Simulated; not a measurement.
# What r²SCAN and CCSD(T) cost for C6H3ClN2

C6H3ClN2 (SMILES C#Cc1nccnc1Cl) has 12 atoms, and is taken here as neutral and with spin multiplicity 1. A run at the CCSD(T)/def2-SVP level (145 basis functions) took 2.8 min, on 2 threads of an AMD EPYC (Zen 3). Every run below took under five minutes.

Neighbour distances: C–Cl 1.74 Å, C–N 1.31 to 1.34 Å, C–C 1.21 to 1.43 Å, C–H 1.07 to 1.09 Å. Single points, computed with an electronic-structure code. Each run used 2 threads of an AMD EPYC (Zen 3).

| Method | Basis | Energy (hartree) | Correlation energy (hartree) | Wall time | Notes |
| --- | --- | --- | --- | --- | --- |
| MP2 | def2-TZVPP (332 functions) | −798.89218 | −1.49555 | 61 s | 13 frozen orbitals |
| CCSD(T) | def2-SVP (145 functions) | −798.15944 | −1.30122 | 2.8 min | 13 frozen orbitals |

No cost ratio is given, since the runs differ in settings.

Another geometry was used too. Neighbour distances: C–Cl 1.72 Å, C–N 1.31 to 1.33 Å, C–C 1.20 to 1.41 Å, C–H 1.05 to 1.08 Å. Single point, computed with an electronic-structure code. Settings: def2-SVP (145 functions); no search from other starts. r²SCAN-D4 took 9.4 s on 2 threads of an AMD EPYC (Zen 3). Result: energy −799.44441 hartree, HOMO–LUMO gap 3.70 eV.

The CCSD(T)/def2-SVP run was launched with `dft run input.yaml --threads 2 --pin off --max-ram 5220MiB --events-out events.jsonl --progress --plain --runs-dir runs`.

Each time is the wall time of a single run on a shared host, where other jobs can slow it. The times of the program are those of a development build of December 2026. Unless noted, its times include a search for a lower state from other starts. Results belong to these settings; their convergence is not shown here.
